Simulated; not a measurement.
# CH8S2Si2 at 11 levels of theory: results, times and hardware

CH8S2Si2 (SMILES [SiH3][SiH2]CSS) has 13 atoms, and is taken here as neutral and with spin multiplicity 1. A run at the CCSD(T)/def2-TZVPP level (311 basis functions) needed 12 min, on 4 threads of an Arm Neoverse V2.

Neighbour distances include: S–S 2.04 Å, Si–Si 2.34 Å, C–S 1.81 Å, Si–C 1.89 Å. Single points, run with an electronic-structure code. Each run used 4 threads of an Arm Neoverse V2.

| Method | Basis | Energy (hartree) | Correlation energy (hartree) | HOMO–LUMO gap (eV) | Dipole (D) | Wall time | Notes |
| --- | --- | --- | --- | --- | --- | --- | --- |
| LDA | def2-TZVPP (311 functions) | −1412.86564 | – | 3.97 | – | 1.9 s |  |
| revPBE-D4 | def2-TZVPP (311 functions) | −1418.10487 | – | 4.12 | – | 3.0 s |  |
| B97M-V | def2-TZVPP (311 functions) | −1417.99664 | – | 4.72 | – | 13 s |  |
| r²SCAN-D4 | def2-TZVPP (311 functions) | −1418.21412 | – | 4.54 | 1.68 | 7.5 s | also forces |
| CAM-B3LYP-D4 | def2-TZVPP (311 functions) | −1418.35916 | – | 8.70 | – | 6.5 s |  |
| HSE06-D4 | def2-TZVPP (311 functions) | −1417.75219 | – | 5.48 | – | 6.0 s |  |
| PBE0-D4 | def2-TZVPP (311 functions) | −1417.78392 | – | 6.26 | – | 5.5 s |  |
| PBE-QIDH | def2-TZVPP (311 functions) | −1417.42277 | – | – | – | 9.0 s | 21 frozen orbitals |
| MP2 | def2-QZVPP (577 functions) | −1416.39623 | −0.84740 | – | – | 34 s | 21 frozen orbitals |
| RPA@PBE | def2-TZVPP (311 functions) | −1416.84499 | −1.41369 | – | – | 6.5 s | 21 frozen orbitals |
| CCSD(T) | def2-TZVPP (311 functions) | −1416.41117 | −0.90469 | – | – | 12 min | 21 frozen orbitals |

At the same numerical settings on the same kind of machine, PBE-QIDH/def2-TZVPP took about 4.6 times as long as LDA/def2-TZVPP, RPA@PBE/def2-TZVPP about 3.3 times and CCSD(T)/def2-TZVPP about 370 times. No ratio to LDA/def2-TZVPP is drawn for r²SCAN-D4/def2-TZVPP or MP2/def2-QZVPP, since the runs differ in settings.

The CCSD(T)/def2-TZVPP run was launched with `dft run in.yaml --threads 4 --pin off --events-out ev --progress --plain --max-ram 10444MiB`.

Times are wall-clock times, each measured once on a shared host, where other jobs can slow it. The program was a development build of December 2026, and later builds may differ in speed. Unless noted, its times include a search for a lower state from other starts. The results hold for the settings shown, and need not be converged.
